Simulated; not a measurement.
# How long does HSE06 take for Si11PO24?

The system is a supercell of composition Si11PO24 with a charge of −1 per cell. A run at the HSE06 level (36 atoms, 1×1×1 shifted k mesh) took 22 s, on 8 threads of an Arm Neoverse V1, building on an earlier run. Every run below took under a minute.

Cell: 36 atoms, edges of 7.454, 7.454 and 10.042 Å, angles of 70.3°, 70.3° and 71.4°, 13.36 Å³ per atom. Single points with forces, run with an electronic-structure code. Settings: a 1×1×1 shifted k mesh; no spin polarisation. Hardware for each run: 8 threads of an Arm Neoverse V1.

| Method | Basis | Gap (eV) | Largest force (eV/Å) | Wall time | Notes |
| --- | --- | --- | --- | --- | --- |
| PBE | PAW (an earlier set), 550 eV | 3.30 | 0.023 | 3.7 s |  |
| r²SCAN | PAW (an earlier set), 500 eV | 3.67 | 0.476 | 5.5 s |  |
| HSE06 | PAW (an earlier set), 420 eV | 4.59 | 0.672 | 22 s | started from an earlier run; also populations and analysis of states |

No ratio to PBE is drawn for r²SCAN or HSE06, since the runs differ in settings.

The HSE06 run was launched with `dft run input.yaml --threads 8 --pin off --max-ram 18841MiB --backend cpu --events-out ev --progress --plain --runs-dir out`.

Times are wall-clock times, each measured once on a shared host, where other jobs can slow it. The program was a development build of December 2026, and later builds may differ in speed. Gaps lie between the cell's highest filled and lowest empty level on the k mesh. The 1×1×1 mesh is coarse, and a denser one would cost more. The results hold for the settings shown, and need not be converged.
